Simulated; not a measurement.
# C4H22N6Ni: results and run times by method

C4H22N6Ni has 33 atoms, and is taken here with a charge of +2 and with spin multiplicity 1. A run at the MP2/def2-SVP level (281 basis functions) finished in 9.5 s, on 8 threads of an Arm Neoverse V1, building on an earlier run.

Neighbour distances include: Ni–N 1.92 to 1.95 Å, C–N 1.49 to 1.50 Å, C–C 1.52 Å, N–H 1.03 to 1.09 Å. No bond of normal length joins C4H16N4Ni, NH3 and NH3, which come within 1.73 Å. Single points, computed with an electronic-structure code. Settings: no search from other starts; started from an earlier run. Each one ran with 8 threads of an Arm Neoverse V1.

| Method | Basis | Energy (hartree) | Correlation energy (hartree) | HOMO–LUMO gap (eV) | Wall time | Notes |
| --- | --- | --- | --- | --- | --- | --- |
| BLYP-D4 | def2-TZVP (487 functions) | −2002.25033 | – | 2.08 | 7.5 s |  |
| PBE-D4 | def2-TZVP (487 functions) | −2001.49163 | – | 2.00 | 8.0 s |  |
| r²SCAN-D4 | def2-TZVP (487 functions) | −2002.03189 | – | 2.38 | 14 s |  |
| PBE0-D4 | def2-TZVP (487 functions) | −2001.51490 | – | 5.83 | 18 s |  |
| MP2 | def2-SVP (281 functions) | −1998.89608 | −2.04590 | – | 9.5 s | 15 frozen orbitals |

No ratio to PBE-D4/def2-TZVP is drawn for r²SCAN-D4/def2-TZVP, PBE0-D4/def2-TZVP or MP2/def2-SVP, because of different settings or a start from an earlier run.

The MP2/def2-SVP run was launched with `dft run in.yaml --threads 8 --pin off --events-out ev --progress --plain --max-ram 19148MiB`.

Times are wall-clock times, each measured once on a shared host, where other jobs can slow it. The times of the program are those of a development build of December 2026. Results belong to these settings; their convergence is not shown here.
